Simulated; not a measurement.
# C4H4BrFSi: results and run times by method

C4H4BrFSi (SMILES F[SiH]1C=CC=C1Br) has 11 atoms, and is taken here as neutral and with spin multiplicity 1. A run at the CCSD(T)/def2-SVP level (140 basis functions) took 16 s, on 2 threads of an Intel Xeon 6975P-C (Granite Rapids).

Neighbour distances include: C–Br 1.89 Å, Si–F 1.63 Å, Si–C 1.87 to 1.89 Å, C–C 1.35 to 1.49 Å. Single points, computed with an electronic-structure code. Each run used 2 threads of an Intel Xeon 6975P-C (Granite Rapids).
- MP2 (def2-TZVPP, 301 functions; 19 frozen orbitals): 12 s; energy −3115.99278 hartree, correlation energy −1.26178 hartree
- CCSD(T) (def2-SVP, 140 functions; 19 frozen orbitals): 16 s; energy −3115.10351 hartree, correlation energy −1.09524 hartree

No ratio is drawn from the two times, since the runs differ in settings.

Another geometry was used too. Neighbour distances include: C–Br 1.89 Å, Si–F 1.61 Å, Si–C 1.88 to 1.90 Å, C–C 1.34 to 1.46 Å. Single point, computed with an electronic-structure code. Settings: def2-SVP (140 functions); no search from other starts. r²SCAN-D4 took 1.7 s on 2 threads of an Intel Xeon 6975P-C (Granite Rapids). Result: energy −3117.58081 hartree, HOMO–LUMO gap 2.86 eV.

The CCSD(T)/def2-SVP run was launched with `dft run input.yaml --threads 2 --pin off --max-ram 5220MiB --events-out events.jsonl --progress --plain --runs-dir runs`.

Each time is the wall time of a single run on a shared host, where other jobs can slow it. The program was a development build of December 2026, and later builds may differ in speed. Unless noted, its times include a search for a lower state from other starts. The results hold for the settings shown, and need not be converged.
